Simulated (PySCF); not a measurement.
# Timings for C8H9N: LDA, PBE0 and more

C8H9N (SMILES [H]N=CC1C=CC=CC=C1) has 18 atoms, and is taken here as neutral and with spin multiplicity 1. An NMR calculation at the PBE0/pcSseg-1 level (198 basis functions) needed 29 s in PySCF, on 1 thread of an Intel Xeon 6975P-C (Granite Rapids). Every run below took under a minute.

Neighbour distances: C–N 1.25 Å, C–C 1.34 to 1.50 Å, N–H 1.02 Å, C–H 1.08 to 1.10 Å. NMR calculations, computed with PySCF 2.14.0 (with in-house routines). Settings: density fitting.

| Method | Basis | Mean C shielding (ppm) | Mean H shielding (ppm) | HOMO–LUMO gap (eV) | Wall time | Hardware | Notes |
| --- | --- | --- | --- | --- | --- | --- | --- |
| LDA | pcSseg-1 (198 functions) | 52.4 | 24.65 | 3.60 | 49 s | 1 thread, Intel Xeon Platinum 8375C (Ice Lake) | also field gradients and a triplet excitation |
| OLYP | def2-SVPD (252 functions) | 76.0 | 25.32 | 3.89 | 46 s | 1 thread, Intel Xeon Platinum 8375C (Ice Lake) | continuum solvent, acetone |
| PBE0 | pcSseg-1 (198 functions) | 60.4 | 25.22 | 5.76 | 29 s | 1 thread, Intel Xeon 6975P-C (Granite Rapids) | also field gradients and fields on a grid |

No ratio to LDA/pcSseg-1 is drawn for PBE0/pcSseg-1, since the runs differ in hardware and settings.

Times are wall-clock times, each measured once on a shared host, where other jobs can slow it. Results belong to these settings; their convergence is not shown here.
